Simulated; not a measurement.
# Ca2WAgO6 at 2 levels of theory: results, times and hardware

The system is a periodic cell of composition Ca2WAgO6. A run at the r²SCAN+U level (10 atoms, 6×6×6 k mesh) needed 10 min, on 2 threads of an Intel Xeon at 2.5 GHz (Skylake/Cascade Lake).

Cell: 10 atoms, space group P1, edges of 5.544, 5.803 and 5.805 Å, angles of 117.4°, 118.5° and 90°, 13.98 Å³ per atom. Single points with forces, stress, Bader charges, populations and fields on a grid, run with an electronic-structure code. Settings: plane waves to 500 eV with PAW; a 6×6×6 k mesh; spin-polarised. Each run used 2 threads of an Intel Xeon at 2.5 GHz (Skylake/Cascade Lake).

| Method | Gap (eV) | Pressure (GPa) | Largest force (eV/Å) | Net moment (μB) | Wall time | Notes |
| --- | --- | --- | --- | --- | --- | --- |
| PBE+U | 0.06 | −3.1 | 0.819 | 0.99 | 7.2 min | U = 6.2 eV on W |
| r²SCAN+U | 0.38 | −7.2 | 1.173 | 1.00 | 10 min | U = 6.2 eV on W |

No cost ratio is given, since the runs differ in settings. From PBE+U to r²SCAN+U the gap goes from 0.06 to 0.38 eV. The forces show that the atoms are well away from equilibrium.

The r²SCAN+U run was launched with `dft run input.yaml --threads 2 --pin off --max-ram 4096MiB --backend cpu --events-out ev --progress --plain --runs-dir out`.

Each time is the wall time of a single run on a shared host, where other jobs can slow it. The times of the program are those of a development build of December 2026. With spin, its times can include a search for a lower state. Gaps are read on the k mesh, which can miss the band edges. The results hold for the settings shown, and need not be converged.
